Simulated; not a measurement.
# Timings for CH3FMoOS: MP2 and CCSD(T)

CH3FMoOS has 8 atoms, and is taken here as neutral and with spin multiplicity 3, which need not be its ground state. A run at the CCSD(T)/def2-SVP level (106 basis functions) took 33 s, on 2 threads of an AMD EPYC 9R45 (Zen 5). Every run below took under a minute.

Neighbour distances include: Mo–S 2.11 Å, Mo–F 1.87 Å, Mo–O 1.85 Å, C–O 1.39 Å. Single points, computed with an electronic-structure code. Settings: unrestricted; core potential. Each run used 2 threads of an AMD EPYC 9R45 (Zen 5).

| Method | Basis | Energy (hartree) | Correlation energy (hartree) | Wall time | Notes |
| --- | --- | --- | --- | --- | --- |
| MP2 | def2-TZVPP (233 functions) | −680.47454 | −1.28711 | 27 s | 8 frozen orbitals |
| CCSD(T) | def2-SVP (106 functions) | −679.76628 | −1.00600 | 33 s | 8 frozen orbitals |

No cost ratio is given, since the runs differ in settings. ⟨S²⟩ of the unrestricted determinant reaches 2.58, against 2.00 for a pure spin state. The T1 diagnostic reaches 0.048, so coupled cluster is less dependable here than usual.

The CCSD(T)/def2-SVP run was launched with `dft run input.yaml --threads 2 --pin off --max-ram 5220MiB --events-out events.jsonl --progress --plain --runs-dir runs`.

Times are wall-clock times, each measured once on a host shared with other jobs, which makes it rough. The program was a development build of December 2026, and later builds may differ in speed. Unless noted, its times include a search for a lower state from other starts. Results belong to these settings; their convergence is not shown here.
